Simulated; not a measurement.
# C2H8BGeIn: results and run times by method

C2H8BGeIn has 13 atoms, and is taken here as neutral and with spin multiplicity 1. A run at the CCSD(T)/def2-SVP level (140 basis functions) finished in 21 s, on 4 threads of an Intel Xeon at 2.8 GHz.

Neighbour distances include: In–Ge 2.86 Å, In–B 2.45 Å, Ge–C 1.94 Å, B–Ge 1.94 Å. Single points, computed with an electronic-structure code. Settings: core potential. Hardware for each run: 4 threads of an Intel Xeon at 2.8 GHz.

| Method | Basis | Energy (hartree) | Correlation energy (hartree) | HOMO–LUMO gap (eV) | Dipole (D) | Wall time | Notes |
| --- | --- | --- | --- | --- | --- | --- | --- |
| BLYP-D4 | def2-TZVPP (303 functions) | −2372.95061 | – | 3.01 | – | 4.2 s |  |
| revPBE-D4 | def2-TZVPP (303 functions) | −2372.87197 | – | 3.10 | – | 3.5 s |  |
| B97M-V | def2-TZVPP (303 functions) | −2372.61316 | – | 3.29 | – | 13 s |  |
| r²SCAN-D4 | def2-TZVPP (303 functions) | −2372.97685 | – | 3.37 | 1.76 | 7.5 s | also forces |
| BHLYP-D4 | def2-TZVPP (303 functions) | −2372.82410 | – | 6.12 | – | 6.0 s |  |
| HSE06-D4 | def2-TZVPP (303 functions) | −2372.58051 | – | 3.93 | – | 6.5 s |  |
| PBE0-D4 | def2-TZVPP (303 functions) | −2372.58912 | – | 4.67 | – | 6.0 s |  |
| PBE-QIDH | def2-TZVPP (303 functions) | −2372.02801 | – | – | – | 13 s | 16 frozen orbitals |
| MP2 | def2-TZVPP (303 functions) | −2370.60828 | −1.00068 | – | – | 9.0 s | 16 frozen orbitals |
| RPA@PBE | def2-TZVPP (303 functions) | −2371.13722 | −1.60783 | – | – | 10 s | 16 frozen orbitals |
| CCSD(T) | def2-SVP (140 functions) | −2369.99415 | −0.77294 | – | – | 21 s | 16 frozen orbitals |

On like hardware and at like settings, PBE-QIDH/def2-TZVPP took about 3.0 times as long as BLYP-D4/def2-TZVPP, MP2/def2-TZVPP about 2.2 times and RPA@PBE/def2-TZVPP about 2.4 times. No ratio to BLYP-D4/def2-TZVPP is drawn for r²SCAN-D4/def2-TZVPP or CCSD(T)/def2-SVP, since the runs differ in settings.

The CCSD(T)/def2-SVP run was launched with `dft run in.yaml --threads 4 --pin off --events-out ev --progress --plain --max-ram 10444MiB`.

Times are wall-clock times, each measured once on a shared host, where other jobs can slow it. The program was a development build of December 2026, and later builds may differ in speed. Unless noted, its times include a search for a lower state from other starts. The results hold for the settings shown, and need not be converged.
